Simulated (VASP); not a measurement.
W5: results and run times by method

The system is a slab of composition W5. A run at the r²SCAN level (5 atoms, 13×13×1 k mesh) took 39 min in VASP, with 1 MPI rank on an AMD EPYC (Zen 3).

Cell: 5 atoms, edges of 2.732, 2.732 and 23.922 Å, angles of 90°, 90° and 109.5°. Single points with forces and stress, run with VASP 6.6.1. Settings: plane waves to 520 eV with PAW (W_sv); a 13×13×1 k mesh; no spin polarisation.

Method  Gap (eV)  Largest force (eV/Å)  Wall time  Hardware                           Notes
PBEsol  none      0.659                 12 min     1 MPI rank, AMD EPYC 7R43 (Zen 3)  also fields on a grid
r²SCAN  none      0.740                 39 min     1 MPI rank, AMD EPYC (Zen 3)

No cost ratio is given, since the runs differ in hardware and settings. The forces show that the atoms are well away from equilibrium. The time of r²SCAN includes a first step with PBE, which took 9.3 min.

Each step of the r²SCAN run was launched with:
    mpirun -np 1 vasp_std > vasp.out

Times are wall-clock times, each measured once on a host shared with other jobs, which makes it rough. Results belong to these settings; their convergence is not shown here.
